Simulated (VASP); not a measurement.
How long does r²SCAN take for HgIn2?

The system is a crystal of composition HgIn2. A run at the r²SCAN level (6 atoms, 8×7×7 k mesh) took 65 min in VASP, with 1 MPI rank on an Intel Xeon.

Cell: 6 atoms, space group I4/mcm, edges of 5.840, 5.844 and 5.844 Å, angles of 104.5°, 120° and 60°, 24.94 Å³ per atom. Single point with forces and stress, run with VASP 6.6.1. Settings: plane waves to 550 eV with PAW (Hg, In_d); an 8×7×7 k mesh; no spin polarisation; symmetry off. r²SCAN took 65 min with 1 MPI rank on an Intel Xeon. Result: no gap, pressure 2.8 GPa, largest force 0.418 eV/Å.

The time of r²SCAN includes a first step with PBE, which took 14 min.

Another cell: 6 atoms, space group I4/mcm, edges of 5.670, 5.476 and 5.476 Å, angles of 105.5°, 121.2° and 58.8°, 20.74 Å³ per atom. Single point with forces and stress, run with VASP 6.6.1. Settings: plane waves to 500 eV with PAW (Hg, In_d); a 7×7×7 k mesh; no spin polarisation. PBE took 3.3 min with 1 MPI rank on an Intel Xeon. Result: no gap, pressure 20.3 GPa, largest force 0.019 eV/Å.

Each step of the r²SCAN run was launched with:
    mpirun -np 1 vasp_std > vasp.out

Times are wall-clock times, each measured once on a shared host, where other jobs can slow it. Results belong to these settings; their convergence is not shown here.
